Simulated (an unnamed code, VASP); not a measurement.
# How long does HSE06 take for GdAlO3?

The system is a crystal of composition GdAlO3. A run at the HSE06 level (5 atoms, 6×6×6 k mesh) took 2.2 min in the unnamed code, on one NVIDIA H100 GPU and 2 threads of an AMD EPYC 7R13 (Zen 3).

Cell: 5 atoms, space group Pm-3m, edges of 3.735 Å, angles of 90°, 10.42 Å³ per atom. Single points with forces and stress, run with the unnamed code. Settings: spin-polarised.

| Method | Basis | k mesh | Gap (eV) | Pressure (GPa) | Net moment (μB) | Wall time | Hardware | Notes |
| --- | --- | --- | --- | --- | --- | --- | --- | --- |
| PBE | PAW, 420 eV | 10×10×10 | 1.84 | 0.3 | 7.00 | 96 s | 2 threads, Arm Neoverse N1 | also populations and analysis of states |
| r²SCAN | PAW, 500 eV | 7×7×7 | 3.16 | −5.2 | 7.00 | 25 s | 2 threads, Arm Neoverse N1 | also bands on a path |
| HSE06 | PAW, 420 eV | 6×6×6 | 4.05 | −5.8 | 7.00 | 2.2 min | 1 × NVIDIA H100 + 2 threads, AMD EPYC 7R13 (Zen 3) | also bands on a path and fields on a grid |
| PBE0 | PAW, 420 eV | 6×6×6 | 4.78 | −5.8 | 7.00 | 2.5 min | 1 × NVIDIA H100 + 2 threads, AMD EPYC 7R13 (Zen 3) | also bands on a path and fields on a grid |

No ratio to PBE is drawn for r²SCAN, HSE06 or PBE0, since the runs differ in hardware or settings.

The starting cell is the same as above. Relaxations of cell and atoms, computed with VASP 6.6.1. Further output: populations. Settings: spin-polarised.

| Method | Basis | k mesh | Relaxed volume (Å³/atom) | Gap (eV) | Net moment (μB) | Hardware |
| --- | --- | --- | --- | --- | --- | --- |
| PBEsol | PAW (Al, Gd, O), 600 eV | 6×6×6 | 10.10 | 1.96 | 7.00 | 1 MPI rank, Intel Xeon Platinum 8559C (Emerald Rapids) |
| r²SCAN | PAW (Al, Gd, O), 800 eV | 7×7×7 | 10.17 | 3.20 | 7.00 | 1 MPI rank, AMD EPYC (Zen 5) |

Each step of the r²SCAN (VASP) run was launched with `mpirun -np 1 vasp_std > vasp.out`.

Times are wall-clock times, each measured once on a shared host, where other jobs can slow it. Other jobs may have used the GPU too. The times of the unnamed code are those of a development build of December 2026. With spin, its times can include a search for a lower state. Gaps are read on the k mesh, which can miss the band edges. Some runs may not have reached the lowest state. The results hold for the settings shown, and need not be converged.
